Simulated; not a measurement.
# How long does r²SCAN take for LaPd?

The system is a crystal of composition LaPd. A run at the r²SCAN level (2 atoms, 16×16×16 k mesh) needed 25 s, on 1 thread of an Intel Xeon 6975P-C (Granite Rapids).

Cell: 2 atoms, space group Fm-3m, edges of 4.280 Å, angles of 60°, 27.72 Å³ per atom. Single points with forces and stress, computed with an electronic-structure code. Settings: no spin polarisation. Hardware for each run: 1 thread of an Intel Xeon 6975P-C (Granite Rapids).
- PBE (plane waves to 420 eV with PAW; 6×6×6 mesh): 0.70 s; no gap, pressure 0.1 GPa
- r²SCAN (plane waves to 500 eV with PAW; 16×16×16 mesh; also bands on a path, DOS, Bader charges, populations and fields on a grid): 25 s; no gap, pressure −0.8 GPa

No ratio is drawn from the two times, since the runs differ in settings.

The r²SCAN run was launched with `dft run input.yaml --threads 1 --pin off --max-ram 3072MiB --backend cpu --events-out ev --progress --plain --runs-dir out`.

Times are wall-clock times, each measured once on a host shared with other jobs, which makes it rough. The program was a development build of December 2026, and later builds may differ in speed. The results hold for the settings shown, and need not be converged.
